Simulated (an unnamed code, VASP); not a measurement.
# What PBE and G₀W₀@PBE cost for I

The system is a crystal of composition I. A run at the G₀W₀@PBE level (4 atoms, 4×4×2 k mesh) took 58 s in the unnamed code, on one NVIDIA H100 GPU and 2 threads of an AMD EPYC 7R13 (Zen 3).

Cell: 4 atoms, space group Cmce, edges of 4.353, 4.353 and 9.793 Å, angles of 90°, 90° and 66.8°, 42.63 Å³ per atom. Single points, run with the unnamed code. Settings: a 4×4×2 k mesh; no spin polarisation.

| Method | Basis | Gap (eV) | Pressure (GPa) | Largest force (eV/Å) | Wall time | Hardware | Notes |
| --- | --- | --- | --- | --- | --- | --- | --- |
| PBE | PAW, 420 eV | 1.29 | 1.8 | 0.847 | 5.1 s | 2 threads, Arm Neoverse V1 | also forces, stress and fields on a grid |
| r²SCAN | PAW, 500 eV | 1.52 | 1.3 | 0.633 | 7.9 s | 2 threads, Arm Neoverse V2 | also forces, stress and fields on a grid |
| HF | PAW, 420 eV | 8.19 | 3.7 | 0.534 | 11 min | 2 threads, Intel Xeon Platinum 8259CL (Cascade Lake) | also forces, stress, bands on a path and fields on a grid |
| B3LYP | PAW, 420 eV | 2.50 | 2.9 | 0.558 | 6.9 min | 2 threads, Intel Xeon Platinum 8488C (Sapphire Rapids) | also forces, stress and bands on a path |
| HSE06 | PAW, 420 eV | 2.14 | 1.0 | 0.301 | 7.5 min | 2 threads, Intel Xeon Platinum 8488C (Sapphire Rapids) | also forces, stress, bands on a path and fields on a grid |
| PBE0 | PAW, 420 eV | 2.84 | 0.9 | 0.252 | 48 s | 1 × NVIDIA H100 + 2 threads, AMD EPYC 7R13 (Zen 3) | also forces, stress, bands on a path and fields on a grid |
| G₀W₀@PBE | PAW, 420 eV | 2.33 | – | – | 58 s | 1 × NVIDIA H100 + 2 threads, AMD EPYC 7R13 (Zen 3) | 1263 empty bands; screening to 220 eV; contour deformation |

No ratio to PBE is drawn for the higher levels, since the runs differ in hardware and settings. The gap is 1.21 eV wider with B3LYP than with PBE. The 2.33 eV of G₀W₀@PBE is a quasiparticle gap; its starting point has 1.29 eV.

The starting cell is the same as above. Relaxations of cell and atoms, computed with VASP 6.6.1. Settings: plane waves to 600 eV with PAW (I); no spin polarisation.

| Method | k mesh | Relaxed volume (Å³/atom) | Gap (eV) |
| --- | --- | --- | --- |
| PBE-D4 | 7×7×3 | 39.38 | 0.89 |
| r²SCAN | 8×8×4 | 44.10 | 1.23 |

Each step of the r²SCAN (VASP) run was launched with `mpirun -np 1 vasp_std > vasp.out`.

Each time is the wall time of a single run on a host shared with other jobs, which makes it rough. Other jobs may have used the GPU too. The times of the unnamed code are those of a development build of December 2026. Gaps are read on the k mesh, which can miss the band edges. The results hold for the settings shown, and need not be converged.
